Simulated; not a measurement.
# LiB31As32 at 2 levels of theory: results, times and hardware

The system is a supercell of composition LiB31As32 with a charge of −2 per cell. A run at the HSE06 level (64 atoms, 1×1×1 shifted k mesh) took 17 s, on one NVIDIA GB200 GPU and 8 threads of an Arm Neoverse V2. Every run below took under a minute.

Cell: 64 atoms, edges of 9.536 Å, angles of 90°, 13.55 Å³ per atom. Single point with forces, populations and analysis of states, computed with an electronic-structure code. Settings: plane waves to 420 eV with PAW; a 1×1×1 shifted k mesh; no spin polarisation; symmetry off. HSE06 took 17 s on one NVIDIA GB200 GPU and 8 threads of an Arm Neoverse V2. Result: largest force 0.050 eV/Å.

At one k point in this cell, the results of HSE06 may be off.

Starting cell: 64 atoms, edges of 9.536 Å, angles of 90°, 13.55 Å³ per atom. Its atoms' positions may differ from those above. Relaxation of the atoms, run with an electronic-structure code. Further output: populations. Settings: plane waves to 420 eV with PAW; a 1×1×1 shifted k mesh; no spin polarisation; symmetry off. PBEsol took 4.1 s on one NVIDIA GB200 GPU and 8 threads of an Arm Neoverse V2. Result: gap 1.49 eV.

The HSE06 run was launched with `dft run in.yaml --threads 8 --pin off --max-ram 118750MiB --runs-dir r --events-out ev --progress --plain --backend cuda --devices 0, --max-vram 170GiB`.

Times are wall-clock times, each measured once on a shared host, where other jobs can slow it. Other jobs may have used the GPU too. The times of the program are those of a development build of December 2026. Gaps lie between the cell's highest filled and lowest empty level on the k mesh. The results hold for the settings shown, and need not be converged.
